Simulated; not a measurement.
# What B97 and PBE-QIDH cost for C6H12S

C6H12S has 19 atoms, and is taken here with a charge of −1 and with spin multiplicity 2. A run at the PBE-QIDH/6-31G level (91 basis functions) finished in 17 s, on 2 threads of an AMD EPYC 7R13 (Zen 3). Every run below took under ten minutes.

Neighbour distances: C–S 1.83 Å, C–C 1.52 to 1.54 Å, S–H 1.34 Å, C–H 1.09 to 1.10 Å. Single points, computed with an electronic-structure code. Settings: unrestricted. Each run used 2 threads of an AMD EPYC 7R13 (Zen 3).

| Method | Basis | Energy (hartree) | Wall time | Notes |
| --- | --- | --- | --- | --- |
| B97 | def2-mTZVPP (201 functions) | −633.88819 | 5.0 min | density fitting |
| PBE-QIDH | 6-31G (91 functions) | −633.03342 | 17 s | 11 frozen orbitals; also forces |

No cost ratio is given, since the runs differ in settings.

The PBE-QIDH/6-31G run was launched with `dft run in.yaml --threads 2 --pin off --events-out ev --progress --plain --max-ram 32768MiB --backend cpu`.

Times are wall-clock times, each measured once on a host shared with other jobs, which makes it rough. The program was a development build of December 2026, and later builds may differ in speed. Unless noted, its times include a search for a lower state from other starts. Results belong to these settings; their convergence is not shown here.
